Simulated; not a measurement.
# C3H10FNSi2: results and run times by method

C3H10FNSi2 (SMILES FC1CC1N([SiH3])[SiH3]) has 17 atoms, and is taken here as neutral and with spin multiplicity 1. A run at the r²SCAN-D4/def2-SVP level (156 basis functions) took 5.4 s, on 2 threads of an Intel Xeon at 2.7 GHz.

Neighbour distances include: Si–N 1.74 Å, C–F 1.37 Å, C–N 1.43 Å, C–C 1.49 to 1.51 Å. Single points, run with an electronic-structure code. Hardware for each run: 2 threads of an Intel Xeon at 2.7 GHz.
- r²SCAN-D4 (def2-SVP, 156 functions; no search from other starts): 5.4 s; energy −853.30577 hartree
- HF (STO-3G, 53 functions): 0.61 s; energy −841.02009 hartree

No cost ratio is given, since the runs differ in settings.

The r²SCAN-D4/def2-SVP run was launched with `dft run input.yaml --threads 2 --pin off --max-ram 5220MiB --events-out events.jsonl --progress --plain --runs-dir runs`.

Each time is the wall time of a single run on a host shared with other jobs, which makes it rough. The program was a development build of December 2026, and later builds may differ in speed. Unless noted, its times include a search for a lower state from other starts. Results belong to these settings; their convergence is not shown here.
